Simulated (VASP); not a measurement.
# The cost of calculations on CuGaO2

The system is a crystal of composition CuGaO2. A run at the r²SCAN+U level (8 atoms, 7×7×2 k mesh) finished in 11 min in VASP, with 4 MPI ranks on an Intel Xeon Platinum 8259CL (Cascade Lake).

Cell: 8 atoms, space group P6_3/mmc, edges of 2.986, 2.986 and 11.346 Å, angles of 90°, 90° and 120°, 10.95 Å³ per atom. Single point with forces, stress and populations, computed with VASP 6.6.1. Settings: plane waves to 660 eV with PAW (Cu, Ga_d, O); a 7×7×2 k mesh; spin-polarised. r²SCAN+U (U = 3.95 eV on Cu) took 11 min with 4 MPI ranks on an Intel Xeon Platinum 8259CL (Cascade Lake). Result: gap 1.59 eV, pressure 0.2 GPa, largest force 0.033 eV/Å.

The time of r²SCAN+U includes a first step with PBE, which took 2.9 min.

Another cell: 8 atoms, space group P6_3/mmc, edges of 3.011, 3.011 and 11.441 Å, angles of 90°, 90° and 120°, 11.23 Å³ per atom. Single point with forces, stress and populations, computed with VASP 6.6.1. Settings: plane waves to 600 eV with PAW (Cu, Ga_d, O); an 8×8×2 k mesh; spin-polarised; symmetry off. LDA+U (U = 4 eV on Cu) took 2.0 min with 4 MPI ranks on an Intel Xeon 6975P-C (Granite Rapids). Result: gap 1.13 eV, pressure −9.7 GPa, largest force 0.145 eV/Å.

Each step of the r²SCAN+U run was launched with `mpirun -np 4 vasp_std > vasp.out`.

Times are wall-clock times, each measured once on a host shared with other jobs, which makes it rough. Gaps are read on the k mesh, which can miss the band edges. The results hold for the settings shown, and need not be converged.
